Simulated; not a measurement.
# C5H12N: results and run times by method

C5H12N (SMILES CC1CCC[NH2+]1) has 18 atoms, and is taken here with a charge of +1 and with spin multiplicity 1. A run at the CCSD(T)/def2-SVP level (144 basis functions) took 38 s, on 2 threads of an Intel Xeon at 2.7 GHz. Every run below took under a minute.

Neighbour distances: C–N 1.53 to 1.55 Å, C–C 1.52 to 1.53 Å, N–H 1.03 to 1.04 Å, C–H 1.11 Å. Single points, computed with an electronic-structure code. Hardware for each run: 2 threads of an Intel Xeon at 2.7 GHz.

| Method | Basis | Energy (hartree) | Correlation energy (hartree) | Wall time | Notes |
| --- | --- | --- | --- | --- | --- |
| MP2 | def2-TZVPP (354 functions) | −251.72776 | −1.06622 | 21 s | 6 frozen orbitals |
| CCSD(T) | def2-SVP (144 functions) | −251.36748 | −0.97943 | 38 s | 6 frozen orbitals |

No ratio is drawn from the two times, since the runs differ in settings.

Another geometry was used too. Neighbour distances: C–N 1.48 to 1.51 Å, C–C 1.52 to 1.54 Å, N–H 1.02 to 1.03 Å, C–H 1.09 Å. Single point, run with an electronic-structure code. Settings: def2-SVP (144 functions); no search from other starts. r²SCAN-D4 took 2.7 s on 2 threads of an Intel Xeon at 2.7 GHz. Result: energy −251.93728 hartree.

The CCSD(T)/def2-SVP run was launched with `dft run input.yaml --threads 2 --pin off --max-ram 5220MiB --events-out events.jsonl --progress --plain --runs-dir runs`.

Times are wall-clock times, each measured once on a host shared with other jobs, which makes it rough. The times of the program are those of a development build of December 2026. Unless noted, its times include a search for a lower state from other starts. Results belong to these settings; their convergence is not shown here.
